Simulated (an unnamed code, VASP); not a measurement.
# What HSE06 cost for Ba8Zr7O24

The system is a supercell of composition Ba8Zr7O24 with a charge of −4 per cell. A run at the HSE06 level (39 atoms, 1×1×1 shifted k mesh) took 7.4 s in the unnamed code, on one NVIDIA GB200 GPU and 8 threads of an Arm Neoverse V2.

Cell: 39 atoms, edges of 8.362 Å, angles of 90°, 14.99 Å³ per atom. Single point with forces, populations and analysis of states, run with the unnamed code. Settings: plane waves to 420 eV with PAW; a 1×1×1 shifted k mesh; no spin polarisation; symmetry off. HSE06 took 7.4 s on one NVIDIA GB200 GPU and 8 threads of an Arm Neoverse V2. Result: gap 4.93 eV, largest force 0.329 eV/Å.

The cell is the same as above. Single point with forces and stress, run with VASP 6.6.1. Settings: plane waves to 520 eV with PAW (Ba_sv, O, Zr_sv); a 1×1×1 shifted k mesh; no spin polarisation; symmetry off; PBEsol. Result: largest force 0.214 eV/Å.

A busy host probably lengthened the run of PBEsol.

The HSE06 run was launched with `dft run in.yaml --threads 8 --pin off --max-ram 118750MiB --runs-dir r --events-out ev --progress --plain --backend cuda --devices 0, --max-vram 170GiB`.

Each time is the wall time of a single run on a host shared with other jobs, which makes it rough. Other jobs may have used the GPU too. The times of the unnamed code are those of a development build of December 2026. Gaps lie between the cell's highest filled and lowest empty level on the k mesh. The 1×1×1 mesh is coarse, and a denser one would cost more. Results belong to these settings; their convergence is not shown here.
